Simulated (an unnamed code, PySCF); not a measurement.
# How long does CCSD(T) take for SF2?

SF2 has 3 atoms, and is taken here with a charge of −1 and with spin multiplicity 2. A run at the CCSD(T)/def2-TZVPP level (104 basis functions) took 17 s in the unnamed code, on 1 thread of an Arm Neoverse V1.

Neighbour distances: S–F 1.82 Å. Single points, computed with the unnamed code. Settings: def2-TZVPP (104 functions); unrestricted. Hardware for each run: 1 thread of an Arm Neoverse V1.

| Method | Energy (hartree) | Correlation energy (hartree) | Wall time | Notes |
| --- | --- | --- | --- | --- |
| PBE | −597.60239 | – | 1.9 s |  |
| SVWN5 | −595.33635 | – | 1.2 s |  |
| r²SCAN | −597.84221 | – | 4.8 s |  |
| HF | −596.43571 | – | 2.9 s |  |
| B3LYP | −597.97002 | – | 2.4 s |  |
| PBE0-D4 | −597.61854 | – | 2.5 s |  |
| ωB97M-V | −597.87667 | – | 9.0 s |  |
| B2PLYP | −597.71487 | – | 4.5 s | 7 frozen orbitals |
| MP2 | −597.12601 | −0.69029 | 2.3 s | 7 frozen orbitals |
| RPA@PBE | −597.45064 | −1.06518 | 3.3 s | 7 frozen orbitals |
| CCSD(T) | −597.16422 | −0.72851 | 17 s | 7 frozen orbitals |

No ratio to PBE is drawn for the higher levels, because of different settings or searches for a lower state. MP2 gives 95 % of the correlation energy of CCSD(T).

Another geometry was used too. Neighbour distances: S–F 1.83 Å. Single points, run with PySCF 2.14.0. Settings: unrestricted; density fitting. Hardware for each run: 1 thread of an Intel Xeon at 2.5 GHz (Skylake/Cascade Lake).

| Method | Basis | Energy (hartree) | Correlation energy (hartree) | Notes |
| --- | --- | --- | --- | --- |
| PBE-D4 | def2-TZVPPD (131 functions) | −597.64860 | – |  |
| r²SCAN-D4 | def2-TZVPPD (131 functions) | −597.88184 | – |  |
| B3LYP-D4 | def2-TZVPPD (131 functions) | −598.01577 | – |  |
| PBE-QIDH | def2-TZVPPD (131 functions) | −597.54140 | – | 7 frozen orbitals |
| CCSD(T) | def2-SVPD (73 functions) | −596.68476 | −0.57925 | 7 frozen orbitals |

The highest filled level lies above zero in at least one run, where the extra charge is then held only by the finite basis.

The CCSD(T)/def2-TZVPP run was launched with `dft run in.yaml --threads 1 --pin off --max-ram 3480MiB --events-out events.jsonl --progress --plain --runs-dir runs`.

Each time is the wall time of a single run on a shared host, where other jobs can slow it. The unnamed code was a development build of December 2026, and later builds may differ in speed. Unless noted, its times include a search for a lower state from other starts. The results hold for the settings shown, and need not be converged.
